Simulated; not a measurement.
# How long does r²SCAN take for SnGe17?

The system is a periodic cell of composition SnGe17. A run at the r²SCAN level (54 atoms, 2×2×2 k mesh) finished in 5.6 min, on 12 threads of an Arm Neoverse N1. Every run below took under ten minutes.

Starting cell: 54 atoms, space group Cm, edges of 12.100 Å, angles of 60°, 23.20 Å³ per atom. Relaxation of the atoms, run with an electronic-structure code. Settings: plane waves to 420 eV with PAW; a 2×2×2 k mesh; no spin polarisation. PBEsol took 5.7 min on 12 threads of an Arm Neoverse N1. Result: gap 0.01 eV.

Another cell: 54 atoms, edges of 12.096, 12.096 and 12.062 Å, angles of 60.1°, 60.1° and 59.8°, 23.11 Å³ per atom. Single point with analysis of states, computed with an electronic-structure code. Settings: plane waves to 500 eV with PAW; a 2×2×2 k mesh; no spin polarisation. r²SCAN took 5.6 min on 12 threads of an Arm Neoverse N1. Result: gap 0.12 eV.

The r²SCAN run was launched with `dft run input.yaml --threads 12 --pin off --max-ram 24576MiB --backend cpu --events-out ev --progress --plain --runs-dir out`.

Each time is the wall time of a single run on a shared host, where other jobs can slow it. The times of the program are those of a development build of December 2026. Gaps are read on the k mesh, which can miss the band edges. The results hold for the settings shown, and need not be converged.
